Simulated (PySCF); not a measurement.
# What BLYP and PBE0 cost for C4H4F2O2

C4H4F2O2 (SMILES O=C1C(F)OC1CF) has 12 atoms, and is taken here as neutral and with spin multiplicity 1. An NMR calculation at the PBE0/pcSseg-1 level (156 basis functions) took 20 s in PySCF, on 1 thread of an Arm Neoverse V1. Every run below took under a minute.

Neighbour distances: C–F 1.36 to 1.37 Å, C–O 1.19 to 1.44 Å, C–C 1.52 to 1.54 Å, C–H 1.09 to 1.10 Å. NMR calculations, run with PySCF 2.14.0 (with in-house routines). Settings: density fitting. Each one ran with 1 thread of an Arm Neoverse V1.

| Method | Basis | Mean C shielding (ppm) | Mean H shielding (ppm) | HOMO–LUMO gap (eV) | Wall time | Notes |
| --- | --- | --- | --- | --- | --- | --- |
| BLYP | 6-31G* (120 functions) | 64.6 | 26.79 | 3.53 | 16 s | also fields on a grid |
| BHandHLYP | pcSseg-1 (156 functions) | 56.3 | 26.33 | 9.03 | 15 s | also field gradients |
| PBE0 | pcSseg-1 (156 functions) | 54.6 | 26.03 | 6.22 | 20 s | also field gradients and fields on a grid |

No ratio to BLYP/6-31G* is drawn for BHandHLYP/pcSseg-1 or PBE0/pcSseg-1, since the runs differ in settings.

Each time is the wall time of a single run on a shared host, where other jobs can slow it. The results hold for the settings shown, and need not be converged.
